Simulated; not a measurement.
# Timings for CH3CuF3P: r²SCAN, CCSD(T) and more

CH3CuF3P has 9 atoms, and is taken here as neutral and with spin multiplicity 1. A run at the CCSD(T)/def2-SVP level (120 basis functions) finished in 72 s, on 2 threads of an Arm Neoverse N1. Every run below took under five minutes.

Neighbour distances: Cu–F 2.07 Å, Cu–C 1.89 Å, P–F 1.59 to 1.65 Å, C–H 1.10 Å. Single points, run with an electronic-structure code. Hardware for each run: 2 threads of an Arm Neoverse N1.
- MP2 (def2-TZVPP, 272 functions; 14 frozen orbitals): 19 s; energy −2319.80271 hartree, correlation energy −1.97040 hartree
- CCSD(T) (def2-SVP, 120 functions; 14 frozen orbitals): 72 s; energy −2318.28195 hartree, correlation energy −1.24930 hartree

No cost ratio is given, since the runs differ in settings.

Another geometry was used too. Neighbour distances: Cu–F 2.08 Å, Cu–C 1.96 Å, P–F 1.59 to 1.64 Å, C–H 1.09 Å. Single point, run with an electronic-structure code. Settings: def2-SVP (120 functions); no search from other starts. r²SCAN-D4 took 4.8 s on 2 threads of an Arm Neoverse N1. Result: energy −2320.57345 hartree, HOMO–LUMO gap 1.97 eV.

The CCSD(T)/def2-SVP run was launched with `dft run input.yaml --threads 2 --pin off --max-ram 5220MiB --events-out events.jsonl --progress --plain --runs-dir runs`.

Times are wall-clock times, each measured once on a shared host, where other jobs can slow it. The program was a development build of December 2026, and later builds may differ in speed. Unless noted, its times include a search for a lower state from other starts. Results belong to these settings; their convergence is not shown here.
